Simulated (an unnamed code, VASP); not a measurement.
# C24F2: results and run times by method

The system is a slab of composition C24F2. A run at the HSE06 level (26 atoms, 4×4×1 k mesh) took 16 s in the unnamed code, on one NVIDIA GB300 GPU and 8 threads of an Arm Neoverse V2.

Cell: 26 atoms, edges of 2.513, 2.513 and 38.583 Å, angles of 90°, 90° and 120°. Single points with forces, populations and analysis of states, computed with the unnamed code. Settings: a 4×4×1 k mesh; no spin polarisation. Each one ran with one NVIDIA GB300 GPU and 8 threads of an Arm Neoverse V2.
- r²SCAN (plane waves to 500 eV with PAW): 2.9 s; gap 4.75 eV, largest force 0.201 eV/Å
- HSE06 (plane waves to 420 eV with PAW): 16 s; gap 5.80 eV, largest force 0.456 eV/Å

No cost ratio is given, since the runs differ in settings.

The cell is the same as above. Single point with forces and stress, computed with VASP 6.6.1. Settings: plane waves to 520 eV with PAW (C, F); a 6×6×1 k mesh; no spin polarisation. PBEsol result: gap 4.10 eV, largest force 0.449 eV/Å.

Times are wall-clock times, each measured once on a shared host, where other jobs can slow it. Other jobs may have used the GPU too. The times of the unnamed code are those of a development build of December 2026. Gaps lie between the cell's highest filled and lowest empty level on the k mesh. The 4×4×1 mesh is coarse, and a denser one would cost more. The results hold for the settings shown, and need not be converged.
